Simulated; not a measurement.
# How long does CCSD(T) take for CH5OSbTe?

CH5OSbTe (SMILES [CH3][Sb]([OH])[TeH]) has 9 atoms, and is taken here as neutral and with spin multiplicity 1. A run at the CCSD(T)/def2-TZVPP level (232 basis functions) took 5.1 min, on 4 threads of an Arm Neoverse V2. Every run below took under ten minutes.

Neighbour distances include: Sb–Te 2.77 Å, Sb–O 1.97 Å, C–Sb 2.14 Å, Te–H 1.66 Å. Single points, computed with an electronic-structure code. Settings: core potential. Each run used 4 threads of an Arm Neoverse V2.

| Method | Basis | Energy (hartree) | Correlation energy (hartree) | HOMO–LUMO gap (eV) | Dipole (D) | Wall time | Notes |
| --- | --- | --- | --- | --- | --- | --- | --- |
| LDA | def2-TZVPP (232 functions) | −623.03010 | – | 3.48 | – | 1.1 s |  |
| BLYP-D4 | def2-TZVPP (232 functions) | −624.59325 | – | 3.46 | – | 1.8 s |  |
| B97M-V | def2-TZVPP (232 functions) | −624.67674 | – | 4.03 | – | 9.5 s |  |
| r²SCAN-D4 | def2-TZVPP (232 functions) | −624.85274 | – | 3.96 | 1.33 | 4.7 s | also forces |
| HSE06-D4 | def2-TZVPP (232 functions) | −624.59572 | – | 4.52 | – | 3.3 s |  |
| LC-ωPBE | def2-TZVPP (232 functions) | −624.70568 | – | 9.68 | – | 2.6 s |  |
| PBE0-D4 | def2-TZVPP (232 functions) | −624.60543 | – | 5.27 | – | 2.9 s |  |
| PBE-QIDH | def2-TZVPP (232 functions) | −624.21870 | – | – | – | 6.5 s | 10 frozen orbitals |
| MP2 | def2-QZVPP (428 functions) | −623.67666 | −1.67485 | – | – | 20 s | 10 frozen orbitals |
| RPA@PBE | def2-TZVPP (232 functions) | −623.69250 | −1.75951 | – | – | 8.0 s | 10 frozen orbitals |
| CCSD(T) | def2-TZVPP (232 functions) | −623.25676 | −1.26582 | – | – | 5.1 min | 10 frozen orbitals |

On like hardware and at like settings, PBE-QIDH/def2-TZVPP took about 5.9 times as long as LDA/def2-TZVPP, RPA@PBE/def2-TZVPP about 7.3 times and CCSD(T)/def2-TZVPP about 280 times. No ratio to LDA/def2-TZVPP is drawn for r²SCAN-D4/def2-TZVPP or MP2/def2-QZVPP, since the runs differ in settings.

The CCSD(T)/def2-TZVPP run was launched with `dft run in.yaml --threads 4 --pin off --events-out ev --progress --plain --max-ram 10444MiB`.

Each time is the wall time of a single run on a host shared with other jobs, which makes it rough. The times of the program are those of a development build of December 2026. Unless noted, its times include a search for a lower state from other starts. The results hold for the settings shown, and need not be converged.
